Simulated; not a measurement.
# The cost of calculations on Si2N2H7Cl

Si2N2H7Cl has 12 atoms, and is taken here with a charge of +1 and with spin multiplicity 2. A run at the HSE06-D4/6-31G level (71 basis functions) took 6.5 s, on 4 threads of an Arm Neoverse V2. Every run below took under ten seconds.

Neighbour distances include: Si–Cl 2.10 Å, Si–Si 2.34 Å, Si–N 1.70 to 1.73 Å, Si–H 1.48 to 1.50 Å. Single point, run with an electronic-structure code. Settings: def2-SVPD (171 functions); unrestricted. revPBE0-D3(BJ) took 7.5 s on 4 threads of an Arm Neoverse V2. Result: energy −1152.07134 hartree.

Another geometry was used too. Neighbour distances include: Si–Cl 2.09 Å, Si–Si 2.31 Å, Si–N 1.66 to 1.77 Å, Si–H 1.46 to 1.48 Å. The geometry need not be a minimum. Single point, computed with an electronic-structure code. Settings: 6-31G (71 functions); restricted open-shell. HSE06-D4 took 6.5 s on 4 threads of an Arm Neoverse V2. Result: energy −1151.92382 hartree.

The HSE06-D4/6-31G run was launched with `dft run in.yaml --threads 4 --pin off --events-out ev --progress --plain --max-ram 10444MiB`.

Times are wall-clock times, each measured once on a host shared with other jobs, which makes it rough. The times of the program are those of a development build of December 2026. Unless noted, its times include a search for a lower state from other starts. Results belong to these settings; their convergence is not shown here.
